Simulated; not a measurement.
C4H6I2N2Ni at 6 levels of theory: results, times and hardware

C4H6I2N2Ni has 15 atoms, and is taken here with a charge of −1 and with spin multiplicity 2. A run at the PBE0-D4/def2-TZVP level (367 basis functions) took 25 s, on one NVIDIA H100 GPU and 2 threads of an AMD EPYC 7R13 (Zen 3).

Neighbour distances include: Ni–I 2.53 Å, Ni–N 1.94 Å, C–N 1.16 Å, C–C 1.45 Å. Single points, run with an electronic-structure code. Settings: def2-TZVP (367 functions); unrestricted; no search from other starts; core potential. Hardware for each run: one NVIDIA H100 GPU and 2 threads of an AMD EPYC 7R13 (Zen 3).

Method        Energy (hartree)  Wall time  Notes
PBE-D4        −2368.99740       20 s       started from an earlier run
B97M-V        −2369.19536       22 s       started from an earlier run
r²SCAN-D4     −2369.64370       23 s       started from an earlier run
BHLYP-D4      −2369.25548       22 s       started from an earlier run
CAM-B3LYP-D4  −2369.53947       16 s       started from an earlier run
PBE0-D4       −2369.03830       25 s

No ratio to PBE-D4 is drawn for the higher levels, because of different settings or a start from an earlier run. The highest filled level lies above zero in at least one run, where the extra charge is then held only by the finite basis. A busy host probably lengthened several of these runs.

The PBE0-D4 run was launched with:
    dft run in.yaml --threads 2 --pin off --events-out ev --progress --plain --max-ram 32768MiB --backend cuda --devices 0, --max-vram 18GiB

Each time is the wall time of a single run on a shared host, where other jobs can slow it. Other jobs may have used the GPU too. The times of the program are those of a development build of December 2026. The results hold for the settings shown, and need not be converged.
